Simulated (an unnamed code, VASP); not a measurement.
# How long does r²SCAN take for TlSb2As?

The system is a crystal of composition TlSb2As. A relaxation of cell and atoms at the r²SCAN+rVV10 level (8 atoms, 4×4×6 k mesh) needed 2.9 min in the unnamed code, on 4 threads of an Intel Xeon Platinum 8259CL (Cascade Lake).

Starting cell: 8 atoms, space group C2/c, edges of 8.623, 8.623 and 5.867 Å, angles of 131.6°, 131.6° and 49.3°, 28.26 Å³ per atom. Relaxation of cell and atoms, computed with the unnamed code. Settings: plane waves to 500 eV with PAW; a 4×4×6 k mesh; no spin polarisation. r²SCAN+rVV10 took 2.9 min on 4 threads of an Intel Xeon Platinum 8259CL (Cascade Lake). Result: relaxed volume 30.13 Å³/atom, no gap.

The cell is the same as at the start above. Single point with forces and stress, run with VASP 6.6.1. Settings: plane waves to 500 eV with PAW (As, Sb, Tl_d); a 4×4×4 k mesh; no spin polarisation. PBEsol result: no gap, pressure 0.1 GPa, largest force 0.049 eV/Å.

The r²SCAN+rVV10 run was launched with `dft run input.yaml --threads 4 --pin off --max-ram 4608MiB --backend cpu --events-out ev --progress --plain --runs-dir out`.

Each time is the wall time of a single run on a host shared with other jobs, which makes it rough. The unnamed code was a development build of December 2026, and later builds may differ in speed. The results hold for the settings shown, and need not be converged.
